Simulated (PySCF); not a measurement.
# What BP86 and PBE0 cost for C4H4ClNSe

C4H4ClNSe (SMILES Cc1c[se]c(Cl)n1) has 11 atoms, and is taken here as neutral and with spin multiplicity 1. A TDDFT calculation at the PBE0/def2-SVPD level (200 basis functions) needed 32 s in PySCF, on 1 thread of an Intel Xeon Platinum 8488C (Sapphire Rapids).

Neighbour distances include: C–Se 1.86 to 1.90 Å, C–Cl 1.69 Å, C–N 1.28 to 1.36 Å, C–C 1.36 to 1.49 Å. TDDFT calculations with polarisability, computed with PySCF 2.14.0 (with in-house routines). Settings: density fitting. Each one ran with 1 thread of an Intel Xeon Platinum 8488C (Sapphire Rapids).

| Method | Basis | Lowest singlet excitation (eV) | HOMO–LUMO gap (eV) | Wall time | Notes |
| --- | --- | --- | --- | --- | --- |
| BP86 | aug-pcSseg-1 (249 functions) | 4.23 | 3.70 | 50 s | 6 singlets; Tamm–Dancoff |
| PBE0 | def2-SVPD (200 functions) | 4.62 | 5.54 | 32 s | 6 singlets and 2 triplets |

No cost ratio is given, since the runs differ in settings.

Each time is the wall time of a single run on a shared host, where other jobs can slow it. The results hold for the settings shown, and need not be converged.
